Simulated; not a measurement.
# How long does r²SCAN take for C3H6F?

C3H6F (SMILES C=CC.[F-]) has 10 atoms, and is taken here with a charge of −1 and with spin multiplicity 1. A run at the r²SCAN-D4/def2-SVPD level (131 basis functions) finished in 2.1 s, on 2 threads of an Arm Neoverse V1. Every run below took under ten seconds.

Neighbour distances: C–C 1.34 to 1.50 Å, C–H 1.07 to 1.10 Å. No bond of normal length joins C3H6 and F, which come within 2.19 Å. Single points, run with an electronic-structure code. Hardware for each run: 2 threads of an Arm Neoverse V1.

| Method | Basis | Energy (hartree) | Wall time | Notes |
| --- | --- | --- | --- | --- |
| r²SCAN-D4 | def2-SVPD (131 functions) | −217.48044 | 2.1 s | no search from other starts |
| HF | STO-3G (26 functions) | −213.34256 | 0.10 s |  |

No ratio is drawn from the two times, since the runs differ in settings.

The r²SCAN-D4/def2-SVPD run was launched with `dft run input.yaml --threads 2 --pin off --max-ram 4350MiB --events-out events.jsonl --progress --plain --runs-dir runs`.

Each time is the wall time of a single run on a shared host, where other jobs can slow it. The program was a development build of December 2026, and later builds may differ in speed. Unless noted, its times include a search for a lower state from other starts. Results belong to these settings; their convergence is not shown here.
